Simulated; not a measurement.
# What PBE and CCSD(T) cost for BNH2

BNH2 has 4 atoms, and is taken here with a charge of +1 and with spin multiplicity 4, which need not be its ground state. A run at the CCSD(T)/def2-QZVPP level (174 basis functions) took 14 s, on 4 threads of an Arm Neoverse V1.

Neighbour distances: B–N 1.37 Å, N–H 1.01 Å. Single points, computed with an electronic-structure code.

| Method | Basis | Energy (hartree) | Correlation energy (hartree) | Wall time | Hardware | Notes |
| --- | --- | --- | --- | --- | --- | --- |
| PBE | cc-pVDZ (38 functions) | −80.13346 | – | 0.66 s | 1 thread, Arm Neoverse V1 | unrestricted |
| r²SCAN | cc-pVDZ (38 functions) | −80.21014 | – | 1.5 s | 1 thread, Arm Neoverse V1 | unrestricted |
| HF | cc-pVDZ (38 functions) | −79.84500 | – | 0.24 s | 1 thread, Arm Neoverse V1 | unrestricted |
| B3LYP | cc-pVDZ (38 functions) | −80.24868 | – | 0.69 s | 1 thread, Arm Neoverse V1 | unrestricted |
| PBE0 | cc-pVDZ (38 functions) | −80.15165 | – | 0.75 s | 1 thread, Arm Neoverse V1 | unrestricted |
| ωB97M-V | cc-pVDZ (38 functions) | −80.20488 | – | 3.5 s | 1 thread, Arm Neoverse V1 | unrestricted |
| B2PLYP | cc-pVDZ (38 functions) | −80.16425 | – | 0.87 s | 1 thread, Arm Neoverse V1 | 2 frozen orbitals; unrestricted |
| RPA@PBE | cc-pVDZ (38 functions) | −80.13279 | −0.29909 | 0.87 s | 1 thread, Arm Neoverse V1 | 2 frozen orbitals; unrestricted |
| SC-NEVPT2(5,5) | cc-pVDZ (38 functions) | −80.00098 | – | 0.99 s | 1 thread, Arm Neoverse V1 | frozen core; restricted open-shell; also forces |
| CCSD(T) | cc-pVDZ (38 functions) | −80.02795 | −0.18295 | 1.0 s | 1 thread, Arm Neoverse V1 | 2 frozen orbitals; unrestricted |
| CCSD(T) | def2-TZVPP (90 functions) | −80.09630 | −0.22615 | 3.9 s | 1 × NVIDIA H100 + 2 threads, AMD EPYC 7R13 (Zen 3) | 2 frozen orbitals; unrestricted |
| CCSD(T) | def2-QZVPP (174 functions) | −80.11468 | −0.24080 | 14 s | 4 threads, Arm Neoverse V1 | 2 frozen orbitals; unrestricted |
| CCSDT | cc-pVDZ (38 functions) | −80.02840 | −0.18679 | 5.5 s | 1 thread, Arm Neoverse V1 | 2 frozen orbitals; restricted open-shell |
| CCSDT(Q) | cc-pVDZ (38 functions) | −80.02864 | −0.18364 | 11 s | 1 thread, Arm Neoverse V1 | 2 frozen orbitals; unrestricted |

No ratio to PBE/cc-pVDZ is drawn for the higher levels, because of different hardware or settings or searches for a lower state. CCSDT(Q)/cc-pVDZ lies 0.69 millihartree below CCSD(T)/cc-pVDZ.

The CCSD(T)/def2-QZVPP run was launched with `dft run in.yaml --threads 4 --pin off --events-out ev --progress --plain --max-ram 9574MiB`.

Each time is the wall time of a single run on a host shared with other jobs, which makes it rough. Other jobs may have used the GPU too. The times of the program are those of a development build of December 2026. Unless noted, its times include a search for a lower state from other starts. Results belong to these settings; their convergence is not shown here.
